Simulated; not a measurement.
# What HF and r²SCAN cost for SiHTeO2F

SiHTeO2F (SMILES O[Si](F)=[O+][Te-]) has 6 atoms, and is taken here as neutral and with spin multiplicity 1. A run at the r²SCAN-D4/def2-SVP level (91 basis functions) needed 2.9 s, on 1 thread of an Arm Neoverse V2. Every run below took under ten seconds.

Neighbour distances: Te–O 2.38 Å, Si–F 1.57 Å, Si–O 1.50 to 1.59 Å, O–H 0.96 Å. Single points, computed with an electronic-structure code. Each run used 1 thread of an Arm Neoverse V2.

| Method | Basis | Energy (hartree) | Wall time | Notes |
| --- | --- | --- | --- | --- |
| r²SCAN-D4 | def2-SVP (91 functions) | −808.12938 | 2.9 s | no search from other starts; core potential |
| HF | STO-3G (52 functions) | −7078.96786 | 0.70 s |  |

No ratio is drawn from the two times, since the runs differ in settings.

The r²SCAN-D4/def2-SVP run was launched with `dft run input.yaml --threads 1 --pin off --max-ram 2610MiB --events-out events.jsonl --progress --plain --runs-dir runs`.

Times are wall-clock times, each measured once on a host shared with other jobs, which makes it rough. The program was a development build of December 2026, and later builds may differ in speed. Unless noted, its times include a search for a lower state from other starts. The results hold for the settings shown, and need not be converged.
